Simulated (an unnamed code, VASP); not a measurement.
How long does HSE06 take for HgO?

The system is a crystal of composition HgO. A run at the HSE06 level (8 atoms, 2×2×4 k mesh) took 17 min in VASP, with 4 MPI ranks on an Intel Xeon Platinum 8488C (Sapphire Rapids).

Starting cell: 8 atoms, space group Pnma, edges of 6.696, 5.564 and 3.585 Å, angles of 90°, 16.70 Å³ per atom. Relaxations of cell and atoms, run with the unnamed code. Settings: a 4×6×8 k mesh; no spin polarisation.

Method  Basis        Relaxed volume (Å³/atom)  Gap (eV)
PBE     PAW, 420 eV  18.70                     1.42
r²SCAN  PAW, 500 eV  16.74                     1.63

Another cell: 8 atoms, space group Pnma, edges of 6.621, 5.528 and 3.526 Å, angles of 90°, 16.13 Å³ per atom. Single point with forces and stress, computed with VASP 6.6.1. Settings: plane waves to 520 eV with PAW (Hg, O); a 2×2×4 k mesh; no spin polarisation. HSE06 took 17 min with 4 MPI ranks on an Intel Xeon Platinum 8488C (Sapphire Rapids). Result: gap 2.32 eV, pressure 2.0 GPa, largest force 0.318 eV/Å.

The time of HSE06 includes a first step with PBE, which took 18 s.

Each step of the HSE06 run was launched with:
    mpirun -np 4 vasp_std > vasp.out

Times are wall-clock times, each measured once on a shared host, where other jobs can slow it. Gaps are read on the k mesh, which can miss the band edges. The results hold for the settings shown, and need not be converged.
